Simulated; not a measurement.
How long does CCSD(T) take for CH7FSi2?

CH7FSi2 (SMILES C[SiH](F)[SiH3]) has 11 atoms, and is taken here as neutral and with spin multiplicity 1. A run at the CCSD(T)/def2-TZVPP level (244 basis functions) finished in 58 s, on 4 threads of an Intel Xeon Platinum 8488C (Sapphire Rapids). Every run below took under a minute.

Neighbour distances include: Si–Si 2.35 Å, Si–F 1.61 Å, Si–C 1.86 Å, Si–H 1.49 Å. Single points, computed with an electronic-structure code. Hardware for each run: 4 threads of an Intel Xeon Platinum 8488C (Sapphire Rapids).

Method     Basis                       Energy (hartree)  Correlation energy (hartree)  HOMO–LUMO gap (eV)  Dipole (D)  Wall time  Notes
LDA        def2-TZVPP (244 functions)  −717.90983        –                             5.66                –           0.95 s
BLYP-D4    def2-TZVPP (244 functions)  −721.25964        –                             5.86                –           1.9 s
B97M-V     def2-TZVPP (244 functions)  −721.10978        –                             6.28                –           5.5 s
r²SCAN-D4  def2-TZVPP (244 functions)  −721.17163        –                             6.38                1.59        3.8 s      also forces
HSE06-D4   def2-TZVPP (244 functions)  −720.88279        –                             7.09                –           2.4 s
LC-ωPBE    def2-TZVPP (244 functions)  −721.03533        –                             12.67               –           2.1 s
PBE0-D4    def2-TZVPP (244 functions)  −720.90368        –                             7.86                –           2.0 s
B2PLYP     def2-TZVPP (244 functions)  −720.95362        –                             –                   –           4.1 s      12 frozen orbitals
MP2        def2-QZVPP (464 functions)  −720.16080        −0.73426                      –                   –           14 s       12 frozen orbitals
RPA@PBE    def2-TZVPP (244 functions)  −720.52394        −1.17901                      –                   –           4.0 s      12 frozen orbitals
CCSD(T)    def2-TZVPP (244 functions)  −720.15687        −0.75539                      –                   –           58 s       12 frozen orbitals

On like hardware and at like settings, B2PLYP/def2-TZVPP took about 2.2 times as long as BLYP-D4/def2-TZVPP, RPA@PBE/def2-TZVPP about 2.1 times and CCSD(T)/def2-TZVPP about 31 times. No ratio to BLYP-D4/def2-TZVPP is drawn for r²SCAN-D4/def2-TZVPP or MP2/def2-QZVPP, since the runs differ in settings.

The CCSD(T)/def2-TZVPP run was launched with:
    dft run in.yaml --threads 4 --pin off --events-out ev --progress --plain --max-ram 10444MiB

Times are wall-clock times, each measured once on a host shared with other jobs, which makes it rough. The times of the program are those of a development build of December 2026. Unless noted, its times include a search for a lower state from other starts. Results belong to these settings; their convergence is not shown here.
